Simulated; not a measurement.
# La5Sn3Cl at 2 levels of theory: results, times and hardware

The system is a crystal of composition La5Sn3Cl. A run at the r²SCAN level (18 atoms, 4×4×5 k mesh) finished in 2.7 min, on 1 thread of an Intel Xeon Platinum 8375C (Ice Lake). Every run below took under five minutes.

Cell: 18 atoms, space group P6_3/mcm, edges of 9.603, 9.603 and 6.890 Å, angles of 90°, 90° and 120°, 30.57 Å³ per atom. Single points with forces, stress, populations and field gradients, computed with an electronic-structure code. Settings: a 4×4×5 k mesh; no spin polarisation. Each run used 1 thread of an Intel Xeon Platinum 8375C (Ice Lake).

| Method | Basis | Gap (eV) | Pressure (GPa) | Largest force (eV/Å) | Wall time |
| --- | --- | --- | --- | --- | --- |
| PBE | PAW, 420 eV | none | 1.2 | 0.000 | 77 s |
| r²SCAN | PAW, 500 eV | none | 1.3 | 0.057 | 2.7 min |

No ratio is drawn from the two times, since the runs differ in settings.

Starting cell: 18 atoms, space group P6_3/mcm, edges of 9.603, 9.603 and 6.890 Å, angles of 90°, 90° and 120°, 30.57 Å³ per atom. Relaxation of cell and atoms, computed with an electronic-structure code. Settings: plane waves to 500 eV with PAW (an earlier set); a 4×4×5 k mesh; no spin polarisation. r²SCAN took 1.9 min on 6 threads of an Intel Xeon Platinum 8488C (Sapphire Rapids). Result: relaxed volume 31.27 Å³/atom, no gap.

The r²SCAN (single point) run was launched with `dft run input.yaml --threads 1 --pin off --max-ram 3072MiB --backend cpu --events-out ev --progress --plain --runs-dir out`.

Times are wall-clock times, each measured once on a host shared with other jobs, which makes it rough. The times of the program are those of a development build of December 2026. The results hold for the settings shown, and need not be converged.
